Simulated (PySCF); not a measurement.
# C7H13BO2 at 2 levels of theory: results, times and hardware

C7H13BO2 (SMILES B1OCCC(C2CCC2)O1) has 23 atoms, and is taken here as neutral and with spin multiplicity 1. An NMR calculation at the PBE0/pcSseg-1 level (235 basis functions) needed 40 s in PySCF, on 1 thread of an Arm Neoverse V2. Every run below took under five minutes.

Neighbour distances include: C–O 1.41 to 1.42 Å, B–O 1.36 Å, C–C 1.51 to 1.54 Å, C–H 1.10 to 1.11 Å. NMR calculations, run with PySCF 2.14.0 (with in-house routines). Settings: pcSseg-1 (235 functions); density fitting. Hardware for each run: 1 thread of an Arm Neoverse V2.

| Method | Mean C shielding (ppm) | Mean H shielding (ppm) | HOMO–LUMO gap (eV) | Wall time | Notes |
| --- | --- | --- | --- | --- | --- |
| PBE | 139.7 | 28.70 | 6.53 | 59 s |  |
| PBE0 | 146.1 | 28.79 | 8.88 | 40 s | continuum solvent, chloroform; also field gradients |

No cost ratio is given, since the runs differ in settings.

Times are wall-clock times, each measured once on a shared host, where other jobs can slow it. Results belong to these settings; their convergence is not shown here.
